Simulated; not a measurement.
# How long does PBE0 take for C12H15OS?

C12H15OS (SMILES O=C(C[S+]1CCCC1)c1ccccc1) has 29 atoms, and is taken here with a charge of +1 and with spin multiplicity 3, which need not be its ground state. A run at the PBE0-D4/def2-SVP level (275 basis functions) finished in 46 s, on 4 threads of an Arm Neoverse V1.

Neighbour distances: C–S 1.83 to 1.86 Å, C–O 1.23 Å, C–C 1.40 to 1.54 Å, C–H 1.10 to 1.11 Å. Single points, run with an electronic-structure code. Settings: def2-SVP (275 functions); unrestricted; no search from other starts. Hardware for each run: 4 threads of an Arm Neoverse V1.
- PBE-D4 (started from an earlier run): 27 s; energy −938.02205 hartree
- PBE0-D4: 46 s; energy −938.10404 hartree

No ratio is drawn from the two times, since the runs differ in settings.

The PBE0-D4 run was launched with `dft run in.yaml --threads 4 --pin off --events-out ev --progress --plain --max-ram 6963MiB`.

Each time is the wall time of a single run on a host shared with other jobs, which makes it rough. The times of the program are those of a development build of December 2026. The results hold for the settings shown, and need not be converged.
